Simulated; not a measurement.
# How long does HSE06 take for CaIF?

The system is a crystal of composition CaIF. A run at the HSE06 level (6 atoms, 4×4×2 k mesh) took 49 s, on 4 threads of an Arm Neoverse N1. Every run below took under a minute.

Cell: 6 atoms, space group P4/nmm, edges of 4.007, 4.007 and 9.324 Å, angles of 90°, 24.95 Å³ per atom. Single points with forces and stress, run with an electronic-structure code. Settings: plane waves to 420 eV with PAW; a 4×4×2 k mesh; no spin polarisation. Each run used 4 threads of an Arm Neoverse N1.

| Method | Gap (eV) | Pressure (GPa) | Largest force (eV/Å) | Wall time | Notes |
| --- | --- | --- | --- | --- | --- |
| PBE | 4.19 | 1.2 | 0.126 | 3.8 s | also fields on a grid |
| HSE06 | 5.28 | 0.5 | 0.043 | 49 s |  |

No ratio is drawn from the two times, since the runs differ in settings. The gap is 1.09 eV wider with HSE06 than with PBE.

The HSE06 run was launched with `dft run input.yaml --threads 4 --pin off --max-ram 4608MiB --backend cpu --events-out ev --progress --plain --runs-dir out`.

Each time is the wall time of a single run on a shared host, where other jobs can slow it. The times of the program are those of a development build of December 2026. Gaps are read on the k mesh, which can miss the band edges. Results belong to these settings; their convergence is not shown here.
